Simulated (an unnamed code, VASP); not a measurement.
# How long does r²SCAN take for CeN?

The system is a crystal of composition CeN. A run at the r²SCAN+U level (4 atoms, 8×8×4 k mesh) needed 3.4 min in the unnamed code, on 2 threads of an AMD EPYC 9R14 (Zen 4).

Cell: 4 atoms, space group R-3m, edges of 4.457, 4.457 and 8.915 Å, angles of 34.3°, 12.53 Å³ per atom. Single point with forces and stress, computed with the unnamed code. Settings: plane waves to 500 eV with PAW; an 8×8×4 k mesh; spin-polarised. r²SCAN+U (U = 8 eV on Ce) took 3.4 min on 2 threads of an AMD EPYC 9R14 (Zen 4). Result: no gap, pressure 76.6 GPa, net moment 1.47 μB.

Another cell: 2 atoms, space group R-3m, edges of 4.457 Å, angles of 34.3°, 12.53 Å³ per atom. Single point with forces, stress, populations and fields on a grid, run with VASP 6.6.1. Settings: plane waves to 600 eV with PAW (Ce, N); a 12×12×12 k mesh; spin-polarised. PBE result: no gap, pressure 43.1 GPa.

The r²SCAN+U run was launched with `dft run input.yaml --threads 2 --pin off --max-ram 5632MiB --backend cpu --events-out ev --progress --plain --runs-dir out`.

Times are wall-clock times, each measured once on a host shared with other jobs, which makes it rough. The unnamed code was a development build of December 2026, and later builds may differ in speed. With spin, its times can include a search for a lower state. Some runs may not have reached the lowest state. The results hold for the settings shown, and need not be converged.
